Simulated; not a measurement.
How long does CCSD(T) take for C2H2FSi?

C2H2FSi has 6 atoms, and is taken here with a charge of +1 and with spin multiplicity 1. A run at the CCSD(T)/def2-TZVPP level (163 basis functions) needed 2.0 min, on 2 threads of an Arm Neoverse V2.

Neighbour distances: Si–C 1.83 Å, C–F 1.24 Å, C–H 1.09 Å. No bond of normal length joins CH2F and CSi, which come within 2.65 Å. Single points, computed with an electronic-structure code. Settings: def2-TZVPP (163 functions). Each run used 2 threads of an Arm Neoverse V2.

Method     Energy (hartree)  Correlation energy (hartree)  HOMO–LUMO gap (eV)  Wall time  Notes
PBE-D4     −465.84509        –                             –                   21 s
r²SCAN-D4  −466.05283        –                             –                   36 s
B3LYP-D4   −466.20791        –                             –                   22 s
PBE0-D4    −465.85398        –                             1.44                13 s
ωB97M-V    −466.10031        –                             –                   42 s
CCSD(T)    −465.40774        −0.66735                      –                   2.0 min    8 frozen orbitals

With matching settings and hardware, r²SCAN-D4 took about 1.7 times as long as PBE-D4, ωB97M-V about 2.0 times and CCSD(T) about 5.7 times.

The CCSD(T) run was launched with:
    dft run in.yaml --threads 2 --pin off --events-out ev --progress --plain --max-ram 4352MiB

Each time is the wall time of a single run on a host shared with other jobs, which makes it rough. The program was a development build of December 2026, and later builds may differ in speed. Unless noted, its times include a search for a lower state from other starts. The results hold for the settings shown, and need not be converged.
